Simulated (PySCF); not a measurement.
# What r²SCAN and ωB97X cost for NdB2H8

NdB2H8 has 11 atoms, and is taken here with a charge of +2 and with spin multiplicity 1. A run at the ωB97X level (98 basis functions) needed 7.3 s in PySCF, on 2 threads of an Arm Neoverse V1, building on an earlier run. Every run below took under ten seconds.

Neighbour distances: Nd–B 2.35 Å, Nd–H 2.06 to 2.20 Å, B–H 1.20 to 1.31 Å. Single points with forces, computed with PySCF 2.14.0. Settings: Nd lcecp-2-SVP with ECP48, B def2-SVP, H def2-SVP (98 functions); density fitting; 2 f electrons in the core, outside the multiplicity; started from an earlier run. Each run used 2 threads of an Arm Neoverse V1.
- r²SCAN: 9.8 s; energy −93.65594 hartree, HOMO–LUMO gap 3.55 eV
- ωB97X: 7.3 s; energy −93.64894 hartree, HOMO–LUMO gap 9.83 eV

No ratio is drawn from the two times, because of a start from an earlier run.

The ωB97X run was launched with `OMP_NUM_THREADS=2 python run.py`.

Each time is the wall time of a single run on a host shared with other jobs, which makes it rough. The results hold for the settings shown, and need not be converged.
